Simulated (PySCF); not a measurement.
# What revPBE and PBE0 cost for C5H8Si

C5H8Si (SMILES C=C=C=CC[SiH3]) has 14 atoms, and is taken here as neutral and with spin multiplicity 1. An NMR calculation at the PBE0/pcSseg-1 level (149 basis functions) took 19 s in PySCF, on 1 thread of an Arm Neoverse N1. Every run below took under a minute.

Neighbour distances: Si–C 1.91 Å, C–C 1.26 to 1.49 Å, Si–H 1.46 Å, C–H 1.08 to 1.09 Å. NMR calculation, computed with PySCF 2.14.0 (with in-house routines). Settings: pcSseg-1 (149 functions); density fitting; continuum solvent, water. revPBE took 9.5 s on 1 thread of an Arm Neoverse V2. Result: mean C shielding 66.9 ppm, mean H shielding 27.51 ppm, HOMO–LUMO gap 3.43 eV.

Another geometry was used too. Neighbour distances: Si–C 1.99 Å, C–C 1.24 to 1.54 Å, Si–H 1.45 to 1.51 Å, C–H 1.04 to 1.15 Å. The geometry need not be a minimum. NMR calculation, computed with PySCF 2.14.0 (with in-house routines). Settings: pcSseg-1 (149 functions); density fitting. PBE0 took 19 s on 1 thread of an Arm Neoverse N1. Result: mean C shielding 67.4 ppm, mean H shielding 27.38 ppm, HOMO–LUMO gap 5.23 eV.

Each time is the wall time of a single run on a shared host, where other jobs can slow it. Results belong to these settings; their convergence is not shown here.
